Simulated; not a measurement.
# What r²SCAN and HSE06 cost for B12N11O

The system is a supercell of composition B12N11O. A run at the HSE06 level (24 atoms, 1×1×1 shifted k mesh) finished in 5.6 s, on one NVIDIA H100 GPU and 4 threads of an AMD EPYC 7R13 (Zen 3). Every run below took under ten seconds.

Cell: 24 atoms, edges of 5.099, 5.099 and 7.649 Å, angles of 60°, 5.86 Å³ per atom. Single points with forces, populations and analysis of states, computed with an electronic-structure code. Settings: a 1×1×1 shifted k mesh; spin-polarised; symmetry off.

| Method | Basis | Gap (eV) | Largest force (eV/Å) | Net moment (μB) | Wall time | Hardware |
| --- | --- | --- | --- | --- | --- | --- |
| r²SCAN | PAW, 500 eV | 1.07 | 0.673 | 1.00 | 8.9 s | 4 threads, AMD EPYC 7R13 (Zen 3) |
| HSE06 | PAW, 420 eV | 1.70 | 0.436 | 1.00 | 5.6 s | 1 × NVIDIA H100 + 4 threads, AMD EPYC 7R13 (Zen 3) |

No cost ratio is given, since the runs differ in hardware and settings. At one k point in this cell, the results of HSE06 may be off.

The HSE06 run was launched with `dft run in.yaml --threads 4 --pin off --max-ram 42750MiB --runs-dir r --events-out ev --progress --plain --backend cuda --devices 0, --max-vram 37GiB`.

Each time is the wall time of a single run on a host shared with other jobs, which makes it rough. Other jobs may have used the GPU too. The times of the program are those of a development build of December 2026. With spin, its times can include a search for a lower state. Gaps lie between the cell's highest filled and lowest empty level on the k mesh. The 1×1×1 mesh is coarse, and a denser one would cost more. The results hold for the settings shown, and need not be converged.
